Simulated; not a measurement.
# ZrBrF3 at 11 levels of theory: results, times and hardware

ZrBrF3 (SMILES [F][Zr]([F])([F])[Br]) has 5 atoms, and is taken here as neutral and with spin multiplicity 1. A run at the CCSD(T)/def2-TZVPP level (197 basis functions) needed 3.0 min, on 4 threads of an Arm Neoverse V2. Every run below took under five minutes.

Neighbour distances: Zr–Br 2.50 Å, Zr–F 1.89 Å. Single points, computed with an electronic-structure code. Settings: core potential. Each run used 4 threads of an Arm Neoverse V2.

| Method | Basis | Energy (hartree) | Correlation energy (hartree) | HOMO–LUMO gap (eV) | Dipole (D) | Wall time | Notes |
| --- | --- | --- | --- | --- | --- | --- | --- |
| LDA | def2-TZVPP (197 functions) | −2915.66721 | – | 5.19 | – | 1.2 s |  |
| BLYP-D4 | def2-TZVPP (197 functions) | −2921.22048 | – | 5.21 | – | 2.1 s |  |
| B97M-V | def2-TZVPP (197 functions) | −2920.66525 | – | 5.88 | – | 8.5 s |  |
| r²SCAN-D4 | def2-TZVPP (197 functions) | −2921.11936 | – | 5.78 | 0.17 | 4.7 s | also forces |
| BHLYP-D4 | def2-TZVPP (197 functions) | −2921.01900 | – | 9.55 | – | 3.2 s |  |
| HSE06-D4 | def2-TZVPP (197 functions) | −2920.62138 | – | 6.64 | – | 3.0 s |  |
| PBE0-D4 | def2-TZVPP (197 functions) | −2920.62997 | – | 7.42 | – | 2.5 s |  |
| B2PLYP | def2-TZVPP (197 functions) | −2920.60596 | – | – | – | 5.5 s | 12 frozen orbitals |
| MP2 | def2-QZVPP (341 functions) | −2919.62960 | −1.81114 | – | – | 12 s | 12 frozen orbitals |
| RPA@PBE | def2-TZVPP (197 functions) | −2919.67239 | −2.01687 | – | – | 4.4 s | 12 frozen orbitals |
| CCSD(T) | def2-TZVPP (197 functions) | −2919.16136 | −1.41103 | – | – | 3.0 min | 12 frozen orbitals |

With matching settings and hardware, B2PLYP/def2-TZVPP took about 4.7 times as long as LDA/def2-TZVPP, RPA@PBE/def2-TZVPP about 3.8 times and CCSD(T)/def2-TZVPP about 160 times. No ratio to LDA/def2-TZVPP is drawn for r²SCAN-D4/def2-TZVPP or MP2/def2-QZVPP, since the runs differ in settings.

The CCSD(T)/def2-TZVPP run was launched with `dft run in.yaml --threads 4 --pin off --events-out ev --progress --plain --max-ram 10444MiB`.

Times are wall-clock times, each measured once on a shared host, where other jobs can slow it. The times of the program are those of a development build of December 2026. Unless noted, its times include a search for a lower state from other starts. The results hold for the settings shown, and need not be converged.
